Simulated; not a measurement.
# Timings for C6H21AlN2: PBE and PBE0

C6H21AlN2 has 30 atoms, and is taken here with a charge of +1 and with spin multiplicity 2. A run at the PBE0-D4/def2-TZVP level (411 basis functions) needed 64 s, on 4 threads of an Arm Neoverse V2. Every run below took under five minutes.

Neighbour distances: Al–N 2.22 Å, C–N 1.47 Å, Al–H 1.64 Å, C–H 1.11 to 1.12 Å. Single points, run with an electronic-structure code. Settings: def2-TZVP (411 functions); unrestricted; no search from other starts. Hardware for each run: 4 threads of an Arm Neoverse V2.
- PBE-D4 (started from an earlier run): 18 s; energy −592.43616 hartree
- PBE0-D4: 64 s; energy −592.50021 hartree

No cost ratio is given, since the runs differ in settings.

The PBE0-D4 run was launched with `dft run in.yaml --threads 4 --pin off --events-out ev --progress --plain --max-ram 6963MiB`.

Times are wall-clock times, each measured once on a host shared with other jobs, which makes it rough. The program was a development build of December 2026, and later builds may differ in speed. Results belong to these settings; their convergence is not shown here.
